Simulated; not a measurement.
# What HF and r²SCAN cost for CHBFK

CHBFK (SMILES F[C+]1[BH][K-]1) has 5 atoms, and is taken here as neutral and with spin multiplicity 1. A run at the r²SCAN-D4/def2-SVP level (71 basis functions) needed 1.0 s, on 2 threads of an Arm Neoverse V2.

Neighbour distances include: K–C 2.79 Å, K–B 2.78 Å, C–F 1.36 Å, B–C 1.33 Å. Single points, computed with an electronic-structure code. Each run used 2 threads of an Arm Neoverse V2.

| Method | Basis | Energy (hartree) | Wall time | Notes |
| --- | --- | --- | --- | --- |
| r²SCAN-D4 | def2-SVP (71 functions) | −762.90756 | 1.0 s | no search from other starts |
| HF | STO-3G (29 functions) | −753.36597 | 0.10 s |  |

No ratio is drawn from the two times, since the runs differ in settings.

The r²SCAN-D4/def2-SVP run was launched with `dft run input.yaml --threads 2 --pin off --max-ram 4350MiB --events-out events.jsonl --progress --plain --runs-dir runs`.

Times are wall-clock times, each measured once on a host shared with other jobs, which makes it rough. The times of the program are those of a development build of December 2026. Unless noted, its times include a search for a lower state from other starts. Results belong to these settings; their convergence is not shown here.
